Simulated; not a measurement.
# How long does r²SCAN take for SiSbNH4?

SiSbNH4 (SMILES [SiH3][N]=[SbH]) has 7 atoms, and is taken here as neutral and with spin multiplicity 1. A run at the r²SCAN-D4/def2-SVP level (78 basis functions) needed 5.7 s, on 1 thread of an AMD EPYC (Zen 3).

Neighbour distances: Sb–N 1.84 Å, Si–N 1.72 Å, Sb–H 1.81 Å, Si–H 1.46 to 1.47 Å. Single points, computed with an electronic-structure code. Hardware for each run: 1 thread of an AMD EPYC (Zen 3).
- r²SCAN-D4 (def2-SVP, 78 functions; no search from other starts; core potential): 5.7 s; energy −586.73824 hartree
- HF (STO-3G, 45 functions): 1.9 s; energy −6592.95614 hartree

No ratio is drawn from the two times, since the runs differ in settings.

The r²SCAN-D4/def2-SVP run was launched with `dft run input.yaml --threads 1 --pin off --max-ram 2610MiB --events-out events.jsonl --progress --plain --runs-dir runs`.

Times are wall-clock times, each measured once on a host shared with other jobs, which makes it rough. The times of the program are those of a development build of December 2026. Unless noted, its times include a search for a lower state from other starts. The results hold for the settings shown, and need not be converged.
